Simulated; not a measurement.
The cost of calculations on GaAlSiH3Cl

GaAlSiH3Cl has 7 atoms, and is taken here as neutral and with spin multiplicity 3, which need not be its ground state. A run at the r²SCAN-D4/def2-SVP level (101 basis functions) needed 12 s, on 1 thread of an Intel Xeon at 2.5 GHz (Skylake/Cascade Lake). Every run below took under a minute.

Neighbour distances include: Ga–Cl 2.55 Å, Ga–Si 2.62 Å, Ga–Al 2.86 Å, Al–Cl 2.17 Å. Single points, run with an electronic-structure code. Settings: unrestricted. Each one ran with 1 thread of an Intel Xeon at 2.5 GHz (Skylake/Cascade Lake).

Method     Basis                     Energy (hartree)  Wall time  Notes
r²SCAN-D4  def2-SVP (101 functions)  −2918.07717       12 s       no search from other starts
HF         STO-3G (48 functions)     −2881.86332       56 s

No ratio is drawn from the two times, since the runs differ in settings. ⟨S²⟩ of the unrestricted determinant reaches 2.92, against 2.00 for a pure spin state.

The r²SCAN-D4/def2-SVP run was launched with:
    dft run input.yaml --threads 1 --pin off --max-ram 2610MiB --events-out events.jsonl --progress --plain --runs-dir runs

Times are wall-clock times, each measured once on a host shared with other jobs, which makes it rough. The times of the program are those of a development build of December 2026. Unless noted, its times include a search for a lower state from other starts. The results hold for the settings shown, and need not be converged.
